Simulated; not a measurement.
The cost of calculations on C24H30

C24H30 has 54 atoms, and is taken here with a charge of +1 and with spin multiplicity 2. A run at the PBE0-D4/def2-TZVP level (924 basis functions) needed 70 s, on one NVIDIA H100 GPU and 2 threads of an AMD EPYC 7R13 (Zen 3).

Neighbour distances: C–C 1.53 to 1.58 Å, C–H 1.11 Å. Single points, run with an electronic-structure code. Settings: def2-TZVP (924 functions); unrestricted; no search from other starts; density fitting. Each one ran with one NVIDIA H100 GPU and 2 threads of an AMD EPYC 7R13 (Zen 3).

Method   Energy (hartree)  Wall time  Notes
PBE-D4   −931.53842        88 s       started from an earlier run
PBE0-D4  −931.67095        70 s

No cost ratio is given, since the runs differ in settings. A busy host probably lengthened the run of PBE0-D4.

The PBE0-D4 run was launched with:
    dft run in.yaml --threads 2 --pin off --events-out ev --progress --plain --max-ram 20480MiB --backend cuda --devices 0, --max-vram 18GiB

Times are wall-clock times, each measured once on a host shared with other jobs, which makes it rough. Other jobs may have used the GPU too. The program was a development build of December 2026, and later builds may differ in speed. The results hold for the settings shown, and need not be converged.
